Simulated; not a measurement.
# How long does CCSD(T) take for C4H12OSi?

C4H12OSi (SMILES CCC([SiH3])OC) has 18 atoms, and is taken here as neutral and with spin multiplicity 1. A run at the CCSD(T)/def2-SVP level (148 basis functions) finished in 2.8 min, on 2 threads of an AMD EPYC (Zen 3). Every run below took under five minutes.

Neighbour distances include: Si–C 1.91 Å, C–O 1.39 to 1.42 Å, C–C 1.52 Å, Si–H 1.49 to 1.50 Å. Single points, run with an electronic-structure code. Each run used 2 threads of an AMD EPYC (Zen 3).
- MP2 (def2-TZVPP, 365 functions; 10 frozen orbitals): 71 s; energy −523.39847 hartree, correlation energy −1.07103 hartree
- CCSD(T) (def2-SVP, 148 functions; 10 frozen orbitals): 2.8 min; energy −522.93739 hartree, correlation energy −0.97377 hartree

No cost ratio is given, since the runs differ in settings.

Another geometry was used too. Neighbour distances include: Si–C 1.92 Å, C–O 1.40 to 1.44 Å, C–C 1.52 to 1.53 Å, Si–H 1.46 Å. Single point, run with an electronic-structure code. Settings: def2-SVP (148 functions); no search from other starts. r²SCAN-D4 took 9.0 s on 2 threads of an AMD EPYC (Zen 3). Result: energy −523.90322 hartree, HOMO–LUMO gap 6.30 eV.

The CCSD(T)/def2-SVP run was launched with `dft run input.yaml --threads 2 --pin off --max-ram 5220MiB --events-out events.jsonl --progress --plain --runs-dir runs`.

Times are wall-clock times, each measured once on a shared host, where other jobs can slow it. The times of the program are those of a development build of December 2026. Unless noted, its times include a search for a lower state from other starts. The results hold for the settings shown, and need not be converged.
